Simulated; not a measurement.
# What PBE and r²SCAN cost for ZrRuSb

The system is a crystal of composition ZrRuSb. A relaxation of cell and atoms at the r²SCAN level (3 atoms, 12×12×12 k mesh) needed 1.7 min, on 1 thread of an Arm Neoverse V2.

Starting cell: 3 atoms, space group F-43m, edges of 4.467 Å, angles of 60°, 21.00 Å³ per atom. Relaxations of cell and atoms, run with an electronic-structure code. Settings: a 12×12×12 k mesh; no spin polarisation.

| Method | Basis | Relaxed volume (Å³/atom) | Gap (eV) | Wall time | Hardware |
| --- | --- | --- | --- | --- | --- |
| PBE | PAW, 420 eV | 21.27 | none | 62 s | 1 thread, Arm Neoverse V1 |
| r²SCAN | PAW, 500 eV | 20.98 | none | 1.7 min | 1 thread, Arm Neoverse V2 |

No ratio is drawn from the two times, since the runs differ in hardware and settings.

The r²SCAN run was launched with `dft run input.yaml --threads 1 --pin off --max-ram 2560MiB --backend cpu --events-out ev --progress --plain --runs-dir out`.

Each time is the wall time of a single run on a shared host, where other jobs can slow it. The times of the program are those of a development build of December 2026. The results hold for the settings shown, and need not be converged.
